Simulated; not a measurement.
How long does CCSD(T) take for Si2H3O?

Si2H3O has 6 atoms, and is taken here with a charge of −1 and with spin multiplicity 1. A run at the CCSD(T)/def2-TZVPPD level (187 basis functions) finished in 9.5 s, on 2 threads of an AMD EPYC 9R45 (Zen 5).

Neighbour distances: Si–Si 2.15 Å, Si–H 1.68 Å, O–H 0.96 to 0.98 Å. No bond of normal length joins H2O and Si2H, which come within 2.84 Å. Single points, run with an electronic-structure code. Settings: def2-TZVPPD (187 functions). Hardware for each run: 2 threads of an AMD EPYC 9R45 (Zen 5).

Method     Energy (hartree)  Correlation energy (hartree)  HOMO–LUMO gap (eV)  Wall time  Notes
PBE-D4     −655.68024        –                             –                   0.70 s
r²SCAN-D4  −655.95197        –                             –                   1.2 s
B3LYP-D4   −656.09588        –                             –                   1.1 s
PBE0-D4    −655.72425        –                             3.90                0.95 s
ωB97M-V    −655.97575        –                             –                   2.8 s
CCSD(T)    −655.02656        −0.56352                      –                   9.5 s      11 frozen orbitals

With matching settings and hardware, ωB97M-V took about 2.2 times as long as r²SCAN-D4, and CCSD(T) about 7.6 times. No ratio to r²SCAN-D4 is drawn for PBE0-D4, because of a very short run.

The CCSD(T) run was launched with:
    dft run in.yaml --threads 2 --pin off --events-out ev --progress --plain --max-ram 4352MiB

Each time is the wall time of a single run on a host shared with other jobs, which makes it rough. The times of the program are those of a development build of December 2026. Unless noted, its times include a search for a lower state from other starts. The results hold for the settings shown, and need not be converged.
